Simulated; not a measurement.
How long does CCSD(T) take for CH5BClNOS?

CH5BClNOS (SMILES NB(Cl)C(O)S) has 11 atoms, and is taken here as neutral and with spin multiplicity 1. A run at the CCSD(T)/def2-TZVPP level (278 basis functions) finished in 5.4 min, on 4 threads of an Arm Neoverse V1. Every run below took under ten minutes.

Neighbour distances include: B–Cl 1.77 Å, C–S 1.83 Å, C–O 1.41 Å, B–N 1.38 Å. Single points, computed with an electronic-structure code. Each run used 4 threads of an Arm Neoverse V1.

Method      Basis                        Energy (hartree)  Correlation energy (hartree)  HOMO–LUMO gap (eV)  Dipole (D)  Wall time  Notes
LDA         def2-TZVPP (278 functions)   −1050.05103       –                             4.82                –           1.6 s
BLYP-D4     def2-TZVPP (278 functions)   −1054.48752       –                             4.87                –           2.8 s
B97M-V      def2-TZVPP (278 functions)   −1054.29504       –                             5.57                –           12 s
r²SCAN-D4   def2-TZVPP (278 functions)   −1054.37464       –                             5.52                1.97        6.5 s      also forces
HF          aug-pcseg-2 (399 functions)  −1051.99743       –                             –                   1.93        18 s       unrestricted; also forces
HSE06-D4    def2-TZVPP (278 functions)   −1054.00475       –                             6.35                –           4.6 s
PBE0-D4     def2-TZVPP (278 functions)   −1054.03055       –                             7.13                –           4.5 s
r²SCAN0-D4  def2-TZVPP (278 functions)   −1054.34378       –                             7.53                –           7.5 s
B2PLYP      def2-TZVPP (278 functions)   −1054.12634       –                             –                   –           8.0 s      14 frozen orbitals
MP2         def2-QZVPP (518 functions)   −1053.21049       −1.17353                      –                   –           32 s       14 frozen orbitals
RPA@PBE     def2-TZVPP (278 functions)   −1053.68444       −1.74764                      –                   –           7.0 s      14 frozen orbitals
CCSD(T)     def2-TZVPP (278 functions)   −1053.18865       −1.18452                      –                   –           5.4 min    14 frozen orbitals

At the same numerical settings on the same kind of machine, B2PLYP/def2-TZVPP took about 5.0 times as long as LDA/def2-TZVPP, RPA@PBE/def2-TZVPP about 4.4 times and CCSD(T)/def2-TZVPP about 200 times. No ratio to LDA/def2-TZVPP is drawn for r²SCAN-D4/def2-TZVPP or MP2/def2-QZVPP, since the runs differ in settings.

The CCSD(T)/def2-TZVPP run was launched with:
    dft run in.yaml --threads 4 --pin off --events-out ev --progress --plain --max-ram 10444MiB

Each time is the wall time of a single run on a shared host, where other jobs can slow it. The program was a development build of December 2026, and later builds may differ in speed. Unless noted, its times include a search for a lower state from other starts. Results belong to these settings; their convergence is not shown here.
